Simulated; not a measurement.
Ge5Si11: results and run times by method

The system is a crystal of composition Ge5Si11. A run at the HSE06 level (16 atoms, 3×3×3 k mesh) needed 2.3 min, on 4 threads of an Intel Xeon Platinum 8259CL (Cascade Lake). Every run below took under five minutes.

Cell: 16 atoms, space group R3m, edges of 7.778, 7.779 and 7.778 Å, angles of 60°, 20.80 Å³ per atom. Single points with bands on a path, run with an electronic-structure code. Settings: no spin polarisation. Hardware for each run: 4 threads of an Intel Xeon Platinum 8259CL (Cascade Lake).

Method  Basis        k mesh  Gap (eV)  Pressure (GPa)  Largest force (eV/Å)  Wall time  Notes
PBEsol  PAW, 420 eV  3×3×3   0.26      0.0             0.007                 6.5 s      also forces and stress
r²SCAN  PAW, 500 eV  6×6×6   0.55      0.4             0.029                 39 s       also forces and stress
HSE06   PAW, 420 eV  3×3×3   0.91      –               –                     2.3 min

No ratio to PBEsol is drawn for r²SCAN or HSE06, since the runs differ in settings. From PBEsol to HSE06 the gap goes from 0.26 to 0.91 eV.

The HSE06 run was launched with:
    dft run input.yaml --threads 4 --pin off --max-ram 10240MiB --backend cpu --events-out ev --progress --plain --runs-dir out

Times are wall-clock times, each measured once on a shared host, where other jobs can slow it. The times of the program are those of a development build of December 2026. Gaps are read on the k mesh, which can miss the band edges. Results belong to these settings; their convergence is not shown here.
